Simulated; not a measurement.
# How long does HSE06 take for C3H7BOS?

C3H7BOS has 13 atoms, and is taken here with a charge of +1 and with spin multiplicity 2. A run at the HSE06-D4/ANO-RCC-VTZP level (282 basis functions) needed 26 s, on 4 threads of an Arm Neoverse V1. Every run below took under five minutes.

Neighbour distances include: C–S 1.76 Å, C–O 1.51 Å, B–O 1.33 Å, C–C 1.53 Å. Single point with forces, computed with an electronic-structure code. Settings: ANO-RCC-VTZP (282 functions); unrestricted. HSE06-D4 took 26 s on 4 threads of an Arm Neoverse V1. Result: energy −617.36025 hartree.

Another geometry was used too. Neighbour distances: C–S 2.21 Å, B–O 1.66 Å, B–C 1.90 to 1.93 Å, S–H 1.68 Å. No bond of normal length joins its 8 pieces, which come within 1.36 Å. The geometry need not be a minimum. Single point with forces, run with an electronic-structure code. Settings: 6-31++G** (154 functions); unrestricted. ωB97X-V took 1.8 min on 4 threads of an Arm Neoverse V1. Result: energy −615.86848 hartree.

The HSE06-D4/ANO-RCC-VTZP run was launched with `dft run in.yaml --threads 4 --pin off --events-out ev --progress --plain --max-ram 10444MiB`.

Times are wall-clock times, each measured once on a host shared with other jobs, which makes it rough. The program was a development build of December 2026, and later builds may differ in speed. Unless noted, its times include a search for a lower state from other starts. Results belong to these settings; their convergence is not shown here.
